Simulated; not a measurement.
# The cost of calculations on Sn2F3

Sn2F3 has 5 atoms, and is taken here as neutral and with spin multiplicity 4, which need not be its ground state. A run at the CCSD(T)/def2-SVP level (94 basis functions) finished in 34 s, on 4 threads of an Arm Neoverse V1, building on an earlier run. Every run below took under a minute.

Neighbour distances: Sn–Sn 3.03 Å, Sn–F 1.94 to 2.25 Å. Single points, computed with an electronic-structure code. Settings: unrestricted; no search from other starts; core potential; started from an earlier run. Each one ran with 4 threads of an Arm Neoverse V1.

| Method | Basis | Energy (hartree) | Correlation energy (hartree) | Wall time | Notes |
| --- | --- | --- | --- | --- | --- |
| PBE-D4 | def2-TZVP (193 functions) | −728.04338 | – | 3.2 s |  |
| r²SCAN-D4 | def2-TZVP (193 functions) | −728.35950 | – | 8.5 s |  |
| LC-ωPBE | def2-TZVP (193 functions) | −728.19991 | – | 4.6 s |  |
| PBE0-D4 | def2-TZVP (193 functions) | −728.03906 | – | 6.5 s |  |
| r²SCAN0-D4 | def2-TZVP (193 functions) | −728.25019 | – | 11 s |  |
| MP2 | def2-TZVP (193 functions) | −726.53911 | −1.33411 | 6.0 s | 11 frozen orbitals |
| CCSD(T) | def2-SVP (94 functions) | −725.55773 | −0.75819 | 34 s | 11 frozen orbitals |

No ratio to PBE-D4/def2-TZVP is drawn for the higher levels, because of different settings or a start from an earlier run.

The CCSD(T)/def2-SVP run was launched with `dft run in.yaml --threads 4 --pin off --events-out ev --progress --plain --max-ram 4787MiB`.

Each time is the wall time of a single run on a host shared with other jobs, which makes it rough. The program was a development build of December 2026, and later builds may differ in speed. Results belong to these settings; their convergence is not shown here.
